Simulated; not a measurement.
# CH10N2Si2 at 8 levels of theory: results, times and hardware

CH10N2Si2 (SMILES CN[SiH](N)[SiH3]) has 15 atoms, and is taken here as neutral and with spin multiplicity 1. A run at the CCSD(T)/def2-TZVPP level (317 basis functions) finished in 11 s, on one NVIDIA H100 GPU and 2 threads of an AMD EPYC 7R13 (Zen 3). Every run below took under a minute.

Neighbour distances include: Si–Si 2.36 Å, Si–N 1.71 to 1.72 Å, C–N 1.45 Å, Si–H 1.49 to 1.50 Å. Single points, run with an electronic-structure code. Each run used one NVIDIA H100 GPU and 2 threads of an AMD EPYC 7R13 (Zen 3).

| Method | Basis | Energy (hartree) | Correlation energy (hartree) | HOMO–LUMO gap (eV) | Dipole (D) | Wall time | Notes |
| --- | --- | --- | --- | --- | --- | --- | --- |
| PBE-D4 | def2-TZVPP (317 functions) | −732.24704 | – | 4.72 | 1.56 | 6.5 s | also forces |
| r²SCAN-D4 | def2-TZVPP (317 functions) | −732.59874 | – | 5.27 | 1.53 | 7.0 s | also forces |
| PBE0-D4 | def2-TZVPP (317 functions) | −732.32334 | – | 6.79 | – | 7.0 s |  |
| ωB97M-V | def2-TZVPP (317 functions) | −732.61375 | – | 10.60 | 1.46 | 8.0 s | also forces |
| ωB97X-V | def2-TZVPP (317 functions) | −732.60263 | – | 11.08 | – | 11 s |  |
| B2PLYP | def2-TZVPP (317 functions) | −732.36567 | – | – | – | 12 s | 13 frozen orbitals |
| MP2 | def2-QZVPP (611 functions) | −731.53044 | −0.91796 | – | – | 11 s | 13 frozen orbitals |
| CCSD(T) | def2-TZVPP (317 functions) | −731.54132 | −0.95492 | – | – | 11 s | 13 frozen orbitals |

No ratio to PBE-D4/def2-TZVPP is drawn for the higher levels, because of different settings or a GPU on a shared host.

The CCSD(T)/def2-TZVPP run was launched with `dft run in.yaml --threads 2 --pin off --events-out ev --progress --plain --max-ram 32768MiB --backend cuda --devices 0, --max-vram 18GiB`.

Each time is the wall time of a single run on a shared host, where other jobs can slow it. Other jobs may have used the GPU too. The program was a development build of December 2026, and later builds may differ in speed. Unless noted, its times include a search for a lower state from other starts. The results hold for the settings shown, and need not be converged.
